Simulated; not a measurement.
# How long does CCSD(T) take for Si2HF?

Si2HF (SMILES F[SiH]=[Si]) has 4 atoms, and is taken here as neutral and with spin multiplicity 1. A run at the CCSD(T)/def2-TZVPP level (129 basis functions) took 6.6 s, on 2 threads of an Arm Neoverse V2. Every run below took under ten seconds.

Neighbour distances: Si–Si 2.18 Å, Si–F 1.66 Å, Si–H 1.47 Å. Single points, computed with an electronic-structure code. Each run used 2 threads of an Arm Neoverse V2.
- r²SCAN-D4 (def2-SVP, 55 functions; no search from other starts): 0.64 s; energy −678.99202 hartree
- HF (STO-3G, 24 functions): 0.06 s; energy −669.64799 hartree

No ratio is drawn from the two times, since the runs differ in settings.

Another geometry was used too. Neighbour distances: Si–Si 2.21 Å, Si–F 1.60 Å, Si–H 1.49 Å. Single point, computed with an electronic-structure code. Settings: def2-TZVPP (129 functions). CCSD(T) (11 frozen orbitals) took 6.6 s on 2 threads of an Arm Neoverse V2. Result: energy −678.39441 hartree, correlation energy −0.49887 hartree.

The CCSD(T)/def2-TZVPP run was launched with `dft run input.yaml --threads 2 --pin off --max-ram 4350MiB --events-out events.jsonl --progress --plain --runs-dir runs`.

Each time is the wall time of a single run on a shared host, where other jobs can slow it. The times of the program are those of a development build of December 2026. Unless noted, its times include a search for a lower state from other starts. Results belong to these settings; their convergence is not shown here.
